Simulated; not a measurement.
# What r²SCAN and PBE0 cost for SnH3Se3F

SnH3Se3F (SMILES [F][Sn]([SeH])([SeH])[SeH]) has 8 atoms, and is taken here as neutral and with spin multiplicity 3, which need not be its ground state. A run at the PBE0/def2-SVPD level (202 basis functions) needed 74 s, on 2 threads of an Arm Neoverse V2. Every run below took under five minutes.

Neighbour distances: Sn–Se 2.52 Å, Sn–F 1.94 Å, Se–H 1.47 Å. Single point, run with an electronic-structure code. Settings: def2-SVPD (202 functions); unrestricted; core potential. PBE0 took 74 s on 2 threads of an Arm Neoverse V2. Result: energy −7518.72244 hartree.

Another geometry was used too. Neighbour distances: Sn–Se 2.59 to 2.60 Å, Sn–F 2.01 Å, Se–H 1.44 to 1.45 Å. Single point, computed with an electronic-structure code. Settings: def2-SVP (151 functions); unrestricted; no search from other starts; core potential. r²SCAN-D4 took 5.7 s on 2 threads of an Intel Xeon 6975P-C (Granite Rapids). Result: energy −7519.69969 hartree.

The PBE0/def2-SVPD run was launched with `dft run input.yaml --threads 2 --pin off --max-ram 6090MiB --events-out events.jsonl --progress --plain --runs-dir runs`.

Each time is the wall time of a single run on a host shared with other jobs, which makes it rough. The program was a development build of December 2026, and later builds may differ in speed. Unless noted, its times include a search for a lower state from other starts. Results belong to these settings; their convergence is not shown here.
